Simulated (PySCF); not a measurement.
# C5H8GeOS: results and run times by method

C5H8GeOS (SMILES C[S][GeH2][c]1ccco1) has 16 atoms, and is taken here as neutral and with spin multiplicity 1. A TDDFT calculation at the B3LYP/def2-SVPD level (252 basis functions) needed 1.7 min in PySCF, on 1 thread of an Arm Neoverse N1.

Neighbour distances include: Ge–S 2.22 Å, Ge–C 1.93 Å, C–S 1.82 Å, C–O 1.35 to 1.36 Å. TDDFT calculation with polarisability, computed with PySCF 2.14.0 (with in-house routines). Settings: def2-SVPD (252 functions); density fitting; continuum solvent, benzene. B3LYP (6 singlets) took 1.7 min on 1 thread of an Arm Neoverse N1. Result: lowest singlet excitation 5.14 eV, HOMO–LUMO gap 5.98 eV.

The geometry is the same as above. NMR calculation, run with PySCF 2.14.0 (with in-house routines). Settings: pcSseg-1 (207 functions); density fitting; continuum solvent, tetrahydrofuran. PBE0 took 65 s on 1 thread of an Arm Neoverse N1. Result: mean C shielding 71.0 ppm, mean H shielding 26.39 ppm, HOMO–LUMO gap 6.48 eV.

Each time is the wall time of a single run on a shared host, where other jobs can slow it. Results belong to these settings; their convergence is not shown here.
